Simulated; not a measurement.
# CHCuSi: results and run times by method

CHCuSi (SMILES C#[Si][Cu]) has 4 atoms, and is taken here as neutral and with spin multiplicity 1. A run at the r²SCAN-D4/def2-SVP level (68 basis functions) needed 2.0 s, on 1 thread of an Arm Neoverse V2. Every run below took under ten seconds.

Neighbour distances: Cu–Si 2.21 Å, Si–C 1.69 Å, C–H 1.07 Å. Single points, computed with an electronic-structure code. Hardware for each run: 1 thread of an Arm Neoverse V2.

| Method | Basis | Energy (hartree) | Wall time | Notes |
| --- | --- | --- | --- | --- |
| r²SCAN-D4 | def2-SVP (68 functions) | −1968.16047 | 2.0 s | no search from other starts |
| HF | STO-3G (33 functions) | −1943.67358 | 1.9 s |  |

No ratio is drawn from the two times, since the runs differ in settings.

The r²SCAN-D4/def2-SVP run was launched with `dft run input.yaml --threads 1 --pin off --max-ram 2610MiB --events-out events.jsonl --progress --plain --runs-dir runs`.

Each time is the wall time of a single run on a host shared with other jobs, which makes it rough. The program was a development build of December 2026, and later builds may differ in speed. Unless noted, its times include a search for a lower state from other starts. The results hold for the settings shown, and need not be converged.
